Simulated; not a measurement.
# How long does CCSD(T) take for Si2H4O2F2?

Si2H4O2F2 (SMILES O[Si](O)(F)[SiH2]F) has 10 atoms, and is taken here as neutral and with spin multiplicity 1. A run at the CCSD(T)/def2-TZVPP level (264 basis functions) needed 6.1 min, on 4 threads of an AMD EPYC 7R43 (Zen 3). Every run below took under ten minutes.

Neighbour distances include: Si–Si 2.34 Å, Si–F 1.60 to 1.61 Å, Si–O 1.62 to 1.63 Å, Si–H 1.48 Å. Single points, run with an electronic-structure code. Hardware for each run: 4 threads of an AMD EPYC 7R43 (Zen 3).

| Method | Basis | Energy (hartree) | Correlation energy (hartree) | HOMO–LUMO gap (eV) | Dipole (D) | Wall time | Notes |
| --- | --- | --- | --- | --- | --- | --- | --- |
| BLYP-D4 | def2-TZVPP (264 functions) | −931.91741 | – | 5.59 | – | 3.6 s |  |
| revPBE-D4 | def2-TZVPP (264 functions) | −931.71430 | – | 5.59 | – | 3.5 s |  |
| B97M-V | def2-TZVPP (264 functions) | −931.67775 | – | 6.04 | – | 15 s |  |
| r²SCAN-D4 | def2-TZVPP (264 functions) | −931.74310 | – | 6.17 | 1.60 | 8.5 s | also forces |
| CAM-B3LYP-D4 | def2-TZVPP (264 functions) | −931.88248 | – | 10.15 | – | 7.0 s |  |
| HSE06-D4 | def2-TZVPP (264 functions) | −931.32771 | – | 6.96 | – | 6.5 s |  |
| PBE0-D4 | def2-TZVPP (264 functions) | −931.35585 | – | 7.74 | – | 6.0 s |  |
| PBE-QIDH | def2-TZVPP (264 functions) | −931.14377 | – | – | – | 11 s | 14 frozen orbitals |
| MP2 | def2-QZVPP (488 functions) | −930.58688 | −1.31758 | – | – | 40 s | 14 frozen orbitals |
| RPA@PBE | def2-TZVPP (264 functions) | −931.03000 | −1.88007 | – | – | 11 s | 14 frozen orbitals |
| CCSD(T) | def2-TZVPP (264 functions) | −930.50739 | −1.27409 | – | – | 6.1 min | 14 frozen orbitals |

At the same numerical settings on the same kind of machine, PBE-QIDH/def2-TZVPP took about 2.9 times as long as BLYP-D4/def2-TZVPP, RPA@PBE/def2-TZVPP about 2.9 times and CCSD(T)/def2-TZVPP about 100 times. No ratio to BLYP-D4/def2-TZVPP is drawn for r²SCAN-D4/def2-TZVPP or MP2/def2-QZVPP, since the runs differ in settings.

The CCSD(T)/def2-TZVPP run was launched with `dft run in.yaml --threads 4 --pin off --events-out ev --progress --plain --max-ram 10444MiB`.

Each time is the wall time of a single run on a host shared with other jobs, which makes it rough. The times of the program are those of a development build of December 2026. Unless noted, its times include a search for a lower state from other starts. Results belong to these settings; their convergence is not shown here.
